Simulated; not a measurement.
# CH2GaMgN at 2 levels of theory: results, times and hardware

CH2GaMgN has 6 atoms, and is taken here as neutral and with spin multiplicity 1. A run at the r²SCAN-D4/def2-SVP level (88 basis functions) took 3.0 s, on 2 threads of an Intel Xeon at 2.5 GHz (Skylake/Cascade Lake). Every run below took under ten seconds.

Neighbour distances: Ga–N 1.82 Å, Mg–C 2.23 Å, C–N 1.30 Å, C–H 1.12 Å. Single points, run with an electronic-structure code. Each run used 2 threads of an Intel Xeon at 2.5 GHz (Skylake/Cascade Lake).

| Method | Basis | Energy (hartree) | HOMO–LUMO gap (eV) | Wall time | Notes |
| --- | --- | --- | --- | --- | --- |
| r²SCAN-D4 | def2-SVP (88 functions) | −2218.45622 | 1.50 | 3.0 s | no search from other starts |
| HF | STO-3G (39 functions) | −2190.12175 | – | 3.9 s |  |

No cost ratio is given, since the runs differ in settings.

The r²SCAN-D4/def2-SVP run was launched with `dft run input.yaml --threads 2 --pin off --max-ram 4350MiB --events-out events.jsonl --progress --plain --runs-dir runs`.

Each time is the wall time of a single run on a host shared with other jobs, which makes it rough. The program was a development build of December 2026, and later builds may differ in speed. Unless noted, its times include a search for a lower state from other starts. Results belong to these settings; their convergence is not shown here.
